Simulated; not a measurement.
# The cost of calculations on K9U6BiO24

The system is a periodic cell of composition K9U6BiO24. A run at the r²SCAN level (40 atoms, 3×3×3 k mesh) took 6.0 min, on 1 thread of an Arm Neoverse V2.

Cell: 40 atoms, space group Pm-3m, edges of 8.631 Å, angles of 90°, 16.07 Å³ per atom. Single points with forces, stress, populations and field gradients, computed with an electronic-structure code. Settings: a 3×3×3 k mesh; no spin polarisation. Hardware for each run: 1 thread of an Arm Neoverse V2.
- PBE (plane waves to 420 eV with PAW; also fields on a grid): 83 s; gap 1.67 eV, pressure 4.8 GPa, largest force 0.020 eV/Å
- r²SCAN (plane waves to 500 eV with PAW): 6.0 min; gap 1.78 eV, pressure 1.7 GPa, largest force 0.462 eV/Å

No cost ratio is given, since the runs differ in settings.

The r²SCAN run was launched with `dft run input.yaml --threads 1 --pin off --max-ram 3072MiB --backend cpu --events-out ev --progress --plain --runs-dir out`.

Each time is the wall time of a single run on a host shared with other jobs, which makes it rough. The program was a development build of December 2026, and later builds may differ in speed. Gaps are read on the k mesh, which can miss the band edges. Results belong to these settings; their convergence is not shown here.
